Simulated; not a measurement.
How long does CCSD(T) take for SiNH6O?

SiNH6O (SMILES [NH3+][SiH-][OH2+]) has 9 atoms, and is taken here with a charge of +1 and with spin multiplicity 1. A run at the CCSD(T)/def2-TZVP level (135 basis functions) finished in 19 s, on 1 thread of an Arm Neoverse V2.

Neighbour distances include: Si–O 2.17 Å, Si–N 2.03 Å, Si–H 1.48 Å, O–H 0.96 Å. Single points, computed with an electronic-structure code. Each one ran with 1 thread of an Arm Neoverse V2.

Method     Basis                    Energy (hartree)  Wall time  Notes
r²SCAN-D4  def2-SVP (76 functions)  −422.53076        1.8 s      no search from other starts
HF         STO-3G (25 functions)    −416.51626        0.12 s

No cost ratio is given, since the runs differ in settings.

Another geometry was used too. Neighbour distances include: Si–O 2.03 Å, Si–N 2.03 Å, Si–H 1.52 Å, O–H 0.97 Å. Single point, computed with an electronic-structure code. Settings: def2-TZVP (135 functions). CCSD(T) (7 frozen orbitals) took 19 s on 1 thread of an Arm Neoverse V2. Result: energy −422.19787 hartree, correlation energy −0.62248 hartree.

The CCSD(T)/def2-TZVP run was launched with:
    dft run input.yaml --threads 1 --pin off --max-ram 2610MiB --events-out events.jsonl --progress --plain --runs-dir runs

Each time is the wall time of a single run on a shared host, where other jobs can slow it. The program was a development build of December 2026, and later builds may differ in speed. Unless noted, its times include a search for a lower state from other starts. The results hold for the settings shown, and need not be converged.
